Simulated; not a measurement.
# Si3H3F: results and run times by method

Si3H3F (SMILES F[SiH]=[Si]=[SiH2]) has 7 atoms, and is taken here as neutral and with spin multiplicity 1. A run at the r²SCAN-D4/def2-SVP level (83 basis functions) took 1.6 s, on 2 threads of an Intel Xeon Platinum 8259CL (Cascade Lake). Every run below took under ten seconds.

Neighbour distances: Si–Si 2.22 Å, Si–F 1.64 Å, Si–H 1.48 Å. Single points, computed with an electronic-structure code. Each run used 2 threads of an Intel Xeon Platinum 8259CL (Cascade Lake).
- r²SCAN-D4 (def2-SVP, 83 functions; no search from other starts): 1.6 s; energy −969.59382 hartree, HOMO–LUMO gap 1.94 eV
- HF (STO-3G, 35 functions): 0.28 s; energy −956.39994 hartree

No cost ratio is given, since the runs differ in settings.

The r²SCAN-D4/def2-SVP run was launched with `dft run input.yaml --threads 2 --pin off --max-ram 4350MiB --events-out events.jsonl --progress --plain --runs-dir runs`.

Each time is the wall time of a single run on a shared host, where other jobs can slow it. The program was a development build of December 2026, and later builds may differ in speed. Unless noted, its times include a search for a lower state from other starts. Results belong to these settings; their convergence is not shown here.
